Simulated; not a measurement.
# CH5AlF2OSi: results and run times by method

CH5AlF2OSi (SMILES [CH3][AlH][O][SiH](F)F) has 11 atoms, and is taken here as neutral and with spin multiplicity 1. A run at the CCSD(T)/def2-TZVPP level (278 basis functions) finished in 3.1 min, on 4 threads of an Intel Xeon Platinum 8488C (Sapphire Rapids). Every run below took under five minutes.

Neighbour distances include: Si–F 1.59 Å, Si–O 1.59 Å, Al–O 1.70 Å, Al–C 1.94 Å. Single points, computed with an electronic-structure code. Each one ran with 4 threads of an Intel Xeon Platinum 8488C (Sapphire Rapids).

| Method | Basis | Energy (hartree) | Correlation energy (hartree) | HOMO–LUMO gap (eV) | Dipole (D) | Wall time | Notes |
| --- | --- | --- | --- | --- | --- | --- | --- |
| PBE-D4 | def2-TZVPP (278 functions) | −847.74797 | – | 5.28 | 2.74 | 2.3 s | also forces |
| r²SCAN-D4 | def2-TZVPP (278 functions) | −848.17438 | – | 5.95 | 2.74 | 3.9 s | also forces |
| B3LYP-D4 | def2-TZVPP (278 functions) | −848.42892 | – | 6.93 | 2.76 | 5.5 s | also forces |
| PBE0-D4 | def2-TZVPP (278 functions) | −847.80982 | – | 7.37 | – | 3.9 s |  |
| ωB97X-V | def2-TZVPP (278 functions) | −848.17560 | – | 11.66 | – | 8.0 s |  |
| B2PLYP | def2-TZVPP (278 functions) | −847.94720 | – | – | – | 6.0 s | 14 frozen orbitals |
| MP2 | def2-QZVPP (518 functions) | −847.03785 | −1.19466 | – | – | 22 s | 14 frozen orbitals |
| CCSD(T) | def2-TZVPP (278 functions) | −846.97704 | −1.16692 | – | – | 3.1 min | 14 frozen orbitals |

On like hardware and at like settings, r²SCAN-D4/def2-TZVPP took about 1.7 times as long as PBE-D4/def2-TZVPP, and B3LYP-D4/def2-TZVPP about 2.4 times. No ratio to PBE-D4/def2-TZVPP is drawn for the other higher levels, since the runs differ in settings.

The CCSD(T)/def2-TZVPP run was launched with `dft run in.yaml --threads 4 --pin off --events-out ev --progress --plain --max-ram 10444MiB`.

Times are wall-clock times, each measured once on a host shared with other jobs, which makes it rough. The times of the program are those of a development build of December 2026. Unless noted, its times include a search for a lower state from other starts. The results hold for the settings shown, and need not be converged.
